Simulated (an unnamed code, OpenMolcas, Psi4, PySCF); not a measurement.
ZrCl4: results and run times by method

ZrCl4 (SMILES [Cl][Zr]([Cl])([Cl])[Cl]) has 5 atoms, and is taken here as neutral and with spin multiplicity 1. A run at the CCSD(T)/def2-TZVPP level (224 basis functions) took 29 s in the unnamed code, on 4 threads of an Intel Xeon Platinum 8488C (Sapphire Rapids).

Neighbour distances: Zr–Cl 2.32 Å. Single points, run with the unnamed code.

Method      Basis                       Energy (hartree)  Correlation energy (hartree)  HOMO–LUMO gap (eV)  Wall time  Hardware                                                Notes
LDA         def2-TZVPP (224 functions)  −1882.19844       –                             4.86                2.0 s      4 threads, Intel Xeon Platinum 8488C (Sapphire Rapids)  core potential
revPBE-D4   def2-TZVPP (224 functions)  −1887.95885       –                             4.94                1.6 s      4 threads, Intel Xeon Platinum 8488C (Sapphire Rapids)  core potential
B97M-V      def2-TZVPP (224 functions)  −1887.78712       –                             5.57                4.7 s      4 threads, Intel Xeon Platinum 8488C (Sapphire Rapids)  core potential
r²SCAN-D4   def2-TZVPP (224 functions)  −1888.15721       –                             5.41                3.5 s      4 threads, Intel Xeon Platinum 8488C (Sapphire Rapids)  core potential; also forces
HF          def2-SVP (103 functions)    −1884.28659       –                             14.04               2.8 s      1 thread, Intel Xeon 6975P-C (Granite Rapids)           core potential
HSE06-D4    def2-TZVPP (224 functions)  −1887.60196       –                             6.30                3.0 s      4 threads, Intel Xeon Platinum 8488C (Sapphire Rapids)  core potential
PBE0-D4     def2-TZVPP (224 functions)  −1887.63368       –                             7.07                2.7 s      4 threads, Intel Xeon Platinum 8488C (Sapphire Rapids)  core potential
r²SCANh-D4  def2-TZVPP (224 functions)  −1888.13431       –                             6.21                5.5 s      4 threads, Intel Xeon Platinum 8488C (Sapphire Rapids)  core potential
B2PLYP      def2-TZVPP (224 functions)  −1887.64498       –                             –                   3.9 s      4 threads, Intel Xeon Platinum 8488C (Sapphire Rapids)  20 frozen orbitals; core potential
MP2         def2-QZVPP (361 functions)  −1886.20579       −1.22464                      –                   8.5 s      4 threads, Intel Xeon Platinum 8488C (Sapphire Rapids)  20 frozen orbitals; core potential
RPA@PBE     def2-TZVPP (224 functions)  −1886.57798       −1.73238                      –                   3.4 s      4 threads, Intel Xeon Platinum 8488C (Sapphire Rapids)  20 frozen orbitals; core potential
CCSD(T)     def2-TZVPP (224 functions)  −1886.12525       −1.19949                      –                   29 s       4 threads, Intel Xeon Platinum 8488C (Sapphire Rapids)  20 frozen orbitals; core potential
CCSDT       STO-6G (63 functions)       −5355.31155       −0.10164                      –                   25 s       1 thread, Arm Neoverse V2                               38 frozen orbitals; also forces

At the same numerical settings on the same kind of machine, B2PLYP/def2-TZVPP took about 1.9 times as long as LDA/def2-TZVPP, RPA@PBE/def2-TZVPP about 1.6 times and CCSD(T)/def2-TZVPP about 14 times. No ratio to LDA/def2-TZVPP is drawn for r²SCAN-D4/def2-TZVPP, MP2/def2-QZVPP or CCSDT/STO-6G, since the runs differ in hardware or settings.

The geometry is the same as above. Single points, computed with Psi4 1.11. Settings: def2-SVP (103 functions); core potential.

Method      Energy (hartree)  Correlation energy (hartree)  HOMO–LUMO gap (eV)  Hardware                                             Notes
PBE         −1886.86333       –                             4.96                1 thread, Intel Xeon Platinum 8259CL (Cascade Lake)  also forces
r²SCAN      −1887.52302       –                             5.44                1 thread, Intel Xeon Platinum 8259CL (Cascade Lake)
HF          −1884.28659       –                             14.04               1 thread, AMD EPYC 7R43 (Zen 3)                      also forces
PBE0        −1886.98693       –                             7.10                1 thread, Intel Xeon Platinum 8259CL (Cascade Lake)  also forces
DSD-PBEP86  −1886.07054       –                             –                   1 thread, Intel Xeon Platinum 8259CL (Cascade Lake)  20 frozen orbitals; density fitting for correlation
MP2         −1885.05495       −0.76836                      –                   1 thread, AMD EPYC 7R43 (Zen 3)                      20 frozen orbitals
MP3         −1885.08403       −0.79744                      –                   1 thread, Intel Xeon Platinum 8259CL (Cascade Lake)  20 frozen orbitals
CCSD        −1885.09067       −0.80408                      –                   1 thread, AMD EPYC 7R43 (Zen 3)                      20 frozen orbitals

No ratio to PBE is drawn for the higher levels, since the runs differ in hardware or settings. MP2 gives 96 % of the correlation energy of CCSD.

The geometry is the same as above. Single points, run with PySCF 2.14.0. Settings: def2-SVP (103 functions); core potential. Each run used 1 thread of an Intel Xeon at 2.5 GHz (Skylake/Cascade Lake).

Method   Energy (hartree)  Correlation energy (hartree)  HOMO–LUMO gap (eV)  Notes
PBE      −1886.86333       –                             4.96
r²SCAN   −1887.52331       –                             5.44
PBE0     −1886.98693       –                             7.10
B2PLYP   −1886.90085       –                             –                   20 frozen orbitals
CCSD(T)  −1885.11731       −0.83072                      –                   20 frozen orbitals

The geometry is the same as above. Single points, run with OpenMolcas 26.06. Settings: def2-SVP (103 functions); core potential. Each one ran with 1 thread of an Intel Xeon Platinum 8259CL (Cascade Lake).

Method   Energy (hartree)  Correlation energy (hartree)  HOMO–LUMO gap (eV)  Notes
PBE      −1886.86333       –                             4.96                also forces
r²SCAN   −1887.52324       –                             5.44                also forces
HF       −1884.28659       –                             14.04               also forces
B3LYP    −1887.67261       –                             6.64                also forces
B2PLYP   −1886.90085       –                             –                   20 frozen orbitals
MP2      −1885.05495       −0.76836                      –                   20 frozen orbitals
CCSD(T)  −1885.11731       −0.83072                      –                   20 frozen orbitals; Cholesky decomposition

The CCSD(T)/def2-TZVPP run was launched with:
    dft run in.yaml --threads 4 --pin off --events-out ev --progress --plain --max-ram 10444MiB

Times are wall-clock times, each measured once on a host shared with other jobs, which makes it rough. The times of the unnamed code are those of a development build of December 2026. Unless noted, its times include a search for a lower state from other starts. Results belong to these settings; their convergence is not shown here.
